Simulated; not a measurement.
# The cost of calculations on Be3Cd2O3

The system is a crystal of composition Be3Cd2O3. A run at the r²SCAN level (8 atoms, 12×12×2 k mesh) needed 26 s, on 1 thread of an Intel Xeon at 2.7 GHz. Every run below took under a minute.

Cell: 8 atoms, space group P-6m2, edges of 2.750, 2.750 and 17.473 Å, angles of 90°, 90° and 120°, 14.30 Å³ per atom. Single points with forces and stress, run with an electronic-structure code. Settings: a 12×12×2 k mesh; no spin polarisation. Each one ran with 1 thread of an Intel Xeon at 2.7 GHz.
- PBE (plane waves to 420 eV with PAW): 13 s; no gap, pressure 0.0 GPa, largest force 0.001 eV/Å
- r²SCAN (plane waves to 500 eV with PAW): 26 s; no gap, pressure −2.6 GPa, largest force 0.075 eV/Å

No ratio is drawn from the two times, since the runs differ in settings.

The r²SCAN run was launched with `dft run input.yaml --threads 1 --pin off --max-ram 2560MiB --backend cpu --events-out ev --progress --plain --runs-dir out`.

Times are wall-clock times, each measured once on a host shared with other jobs, which makes it rough. The times of the program are those of a development build of December 2026. The results hold for the settings shown, and need not be converged.
